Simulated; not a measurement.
# C3H4Li at 3 levels of theory: results, times and hardware

C3H4Li (SMILES C[C]1[Li-][CH+]1) has 8 atoms, and is taken here as neutral and with spin multiplicity 2. A run at the CCSD(T)/def2-SVP level (71 basis functions) finished in 17 s, on 1 thread of an Intel Xeon at 2.5 GHz (Skylake/Cascade Lake).

Neighbour distances: C–C 1.29 to 1.49 Å, Li–C 1.97 to 2.04 Å, C–H 1.09 to 1.10 Å. Single points, computed with an electronic-structure code. Settings: unrestricted. Each run used 1 thread of an Intel Xeon at 2.5 GHz (Skylake/Cascade Lake).
- MP2 (def2-TZVPP, 168 functions; 3 frozen orbitals): 16 s; energy −123.85245 hartree, correlation energy −0.52543 hartree
- CCSD(T) (def2-SVP, 71 functions; 3 frozen orbitals): 17 s; energy −123.64819 hartree, correlation energy −0.45617 hartree

No ratio is drawn from the two times, since the runs differ in settings.

Another geometry was used too. Neighbour distances: C–C 1.30 to 1.50 Å, Li–C 1.96 to 2.02 Å, C–H 1.09 Å. Single point, run with an electronic-structure code. Settings: def2-SVP (71 functions); unrestricted; no search from other starts. r²SCAN-D4 took 8.1 s on 1 thread of an Intel Xeon at 2.5 GHz (Skylake/Cascade Lake). Result: energy −123.97267 hartree.

The CCSD(T)/def2-SVP run was launched with `dft run input.yaml --threads 1 --pin off --max-ram 2610MiB --events-out events.jsonl --progress --plain --runs-dir runs`.

Times are wall-clock times, each measured once on a shared host, where other jobs can slow it. The program was a development build of December 2026, and later builds may differ in speed. Unless noted, its times include a search for a lower state from other starts. Results belong to these settings; their convergence is not shown here.
